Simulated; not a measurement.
# How long does MP2 take for Si15?

Si15 has 15 atoms, and is taken here as neutral and with spin multiplicity 1. A run at the MP2/def2-SVP level (270 basis functions) took 30 s, on 4 threads of an Arm Neoverse V1, building on an earlier run. Every run below took under a minute.

Neighbour distances: Si–Si 2.28 to 2.74 Å. Single points, run with an electronic-structure code. Settings: no search from other starts. Each one ran with 4 threads of an Arm Neoverse V1.

| Method | Basis | Energy (hartree) | Correlation energy (hartree) | HOMO–LUMO gap (eV) | Dipole (D) | Wall time | Notes |
| --- | --- | --- | --- | --- | --- | --- | --- |
| PBE-D4 | def2-SVP (270 functions) | −4339.00355 | – | 1.18 | – | 12 s | started from an earlier run |
| r²SCAN-D4 | def2-SVP (270 functions) | −4340.72473 | – | 1.31 | 1.41 | 29 s | started from an earlier run; also forces |
| HF | STO-3G (135 functions) | −4283.76700 | – | 7.19 | – | 4.2 s |  |
| PBE0-D4 | def2-SVP (270 functions) | −4339.34702 | – | 2.40 | – | 24 s |  |
| MP2 | def2-SVP (270 functions) | −4333.86529 | −1.49578 | – | – | 30 s | 75 frozen orbitals; started from an earlier run |

No ratio to PBE-D4/def2-SVP is drawn for r²SCAN-D4/def2-SVP, PBE0-D4/def2-SVP or MP2/def2-SVP, because of different settings or a start from an earlier run.

The MP2/def2-SVP run was launched with `dft run in.yaml --threads 4 --pin off --events-out ev --progress --plain --max-ram 6963MiB`.

Times are wall-clock times, each measured once on a shared host, where other jobs can slow it. The times of the program are those of a development build of December 2026. The results hold for the settings shown, and need not be converged.
